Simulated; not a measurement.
# C2F3Si at 11 levels of theory: results, times and hardware

C2F3Si has 6 atoms, and is taken here with a charge of −1 and with spin multiplicity 1. A run at the CCSD(T)/def2-SVP level (88 basis functions) finished in 9.6 s, on 1 thread of an Arm Neoverse V1. Every run below took under a minute.

Neighbour distances: Si–F 1.63 Å, Si–C 1.74 Å, C–C 1.26 Å. Single points, computed with an electronic-structure code. Settings: def2-SVP (88 functions). Each run used 1 thread of an Arm Neoverse V1.

| Method | Energy (hartree) | Correlation energy (hartree) | Wall time | Notes |
| --- | --- | --- | --- | --- |
| PBE | −664.46753 | – | 1.6 s |  |
| SVWN5 | −661.25864 | – | 0.94 s |  |
| r²SCAN | −664.80594 | – | 4.2 s |  |
| HF | −662.74174 | – | 0.70 s |  |
| B3LYP | −665.01559 | – | 2.3 s |  |
| PBE0-D4 | −664.50364 | – | 2.2 s |  |
| ωB97M-V | −664.89453 | – | 11 s |  |
| B2PLYP | −664.58244 | – | 3.9 s | 10 frozen orbitals |
| MP2 | −663.61974 | −0.87800 | 1.1 s | 10 frozen orbitals |
| RPA@PBE | −663.98253 | −1.29503 | 3.3 s | 10 frozen orbitals |
| CCSD(T) | −663.65833 | −0.91659 | 9.6 s | 10 frozen orbitals |

On like hardware and at like settings, B2PLYP took about 2.4 times as long as PBE, MP2 about 0.66 times and RPA@PBE about 2.1 times. A ratio under one can come from fewer iterations or a quieter host. No ratio to PBE is drawn for CCSD(T), since the runs differ in settings. MP2 gives 96 % of the correlation energy of CCSD(T).

The CCSD(T) run was launched with `dft run input.yaml --threads 1 --pin off --max-ram 3480MiB --events-out events.jsonl --progress --plain --runs-dir runs`.

Times are wall-clock times, each measured once on a shared host, where other jobs can slow it. The program was a development build of December 2026, and later builds may differ in speed. Unless noted, its times include a search for a lower state from other starts. Results belong to these settings; their convergence is not shown here.
